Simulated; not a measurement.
AgGeH4SO at 2 levels of theory: results, times and hardware

AgGeH4SO has 8 atoms, and is taken here with a charge of +1 and with spin multiplicity 1. A run at the r²SCAN-D4/def2-SVP level (115 basis functions) took 2.4 s, on 2 threads of an Arm Neoverse V2. Every run below took under ten seconds.

Neighbour distances include: Ag–O 2.19 Å, Ge–S 2.60 Å, Ge–O 1.99 Å, Ge–H 1.63 Å. Single points, run with an electronic-structure code. Hardware for each run: 2 threads of an Arm Neoverse V2.

Method     Basis                     Energy (hartree)  Wall time  Notes
r²SCAN-D4  def2-SVP (115 functions)  −2699.08106       2.4 s      no search from other starts; core potential
HF         STO-3G (63 functions)     −7667.46709       2.1 s

No ratio is drawn from the two times, since the runs differ in settings.

The r²SCAN-D4/def2-SVP run was launched with:
    dft run input.yaml --threads 2 --pin off --max-ram 4350MiB --events-out events.jsonl --progress --plain --runs-dir runs

Each time is the wall time of a single run on a host shared with other jobs, which makes it rough. The program was a development build of December 2026, and later builds may differ in speed. Unless noted, its times include a search for a lower state from other starts. The results hold for the settings shown, and need not be converged.
